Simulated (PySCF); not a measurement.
# How long does PBE0 take for C5H8F3NSi?

C5H8F3NSi (SMILES C[Si](C)(N)C#CC(F)(F)F) has 18 atoms, and is taken here as neutral and with spin multiplicity 1. An NMR calculation at the PBE0/pcSseg-1 level (217 basis functions) took 2.2 min in PySCF, on 1 thread of an Intel Xeon at 2.5 GHz.

Neighbour distances include: Si–N 1.72 Å, Si–C 1.88 to 1.91 Å, C–F 1.34 to 1.35 Å, C–C 1.20 to 1.45 Å. NMR calculation with field gradients, computed with PySCF 2.14.0 (with in-house routines). Settings: pcSseg-1 (217 functions); density fitting. PBE0 took 2.2 min on 1 thread of an Intel Xeon at 2.5 GHz. Result: mean C shielding 121.8 ppm, mean H shielding 31.38 ppm, HOMO–LUMO gap 7.09 eV.

Neighbour distances include: Si–N 1.72 Å, Si–C 1.88 to 1.91 Å, C–F 1.34 to 1.35 Å, C–C 1.20 to 1.45 Å. NMR calculation, computed with PySCF 2.14.0 (with in-house routines). Settings: pcSseg-1 (217 functions); density fitting; continuum solvent, tetrahydrofuran. B3LYP took 62 s on 1 thread of an Arm Neoverse N1. Result: mean C shielding 116.8 ppm, mean H shielding 31.35 ppm, HOMO–LUMO gap 6.40 eV.

Times are wall-clock times, each measured once on a shared host, where other jobs can slow it. The results hold for the settings shown, and need not be converged.
